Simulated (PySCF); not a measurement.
# The cost of calculations on C2H6AlClS

C2H6AlClS (SMILES C[S][Al]([CH3])[Cl]) has 11 atoms, and is taken here as neutral and with spin multiplicity 1. A run at the B2PLYP/def2-TZVP level (209 basis functions) finished in 7.9 min in PySCF, on 1 thread of an Intel Xeon at 2.5 GHz (Skylake/Cascade Lake). Every run below took under ten minutes.

Neighbour distances include: Al–Cl 2.11 Å, Al–S 2.17 Å, C–S 1.82 Å, Al–C 1.93 Å. Single points, computed with PySCF 2.14.0. Each one ran with 1 thread of an Intel Xeon at 2.5 GHz (Skylake/Cascade Lake).

| Method | Basis | Energy (hartree) | HOMO–LUMO gap (eV) | Dipole (D) | Wall time | Notes |
| --- | --- | --- | --- | --- | --- | --- |
| HF | def2-SVP (112 functions) | −1177.90341 | 12.31 | 0.20 | 30 s | also forces |
| B3LYP | 6-31G* (99 functions) | −1180.77181 | 6.19 | 0.43 | 1.7 min | Cartesian functions; also forces |
| PBE0 | def2-SVP (112 functions) | −1179.86257 | 6.68 | 0.26 | 93 s | also forces |
| B2PLYP | def2-TZVP (209 functions) | −1180.37762 | – | – | 7.9 min | 17 frozen orbitals |

On like hardware and at like settings, PBE0/def2-SVP took about 3.0 times as long as HF/def2-SVP. No ratio to HF/def2-SVP is drawn for B3LYP/6-31G* or B2PLYP/def2-TZVP, since the runs differ in settings.

The B2PLYP/def2-TZVP run was launched with `OMP_NUM_THREADS=1 python job.py`.

Times are wall-clock times, each measured once on a shared host, where other jobs can slow it. The results hold for the settings shown, and need not be converged.
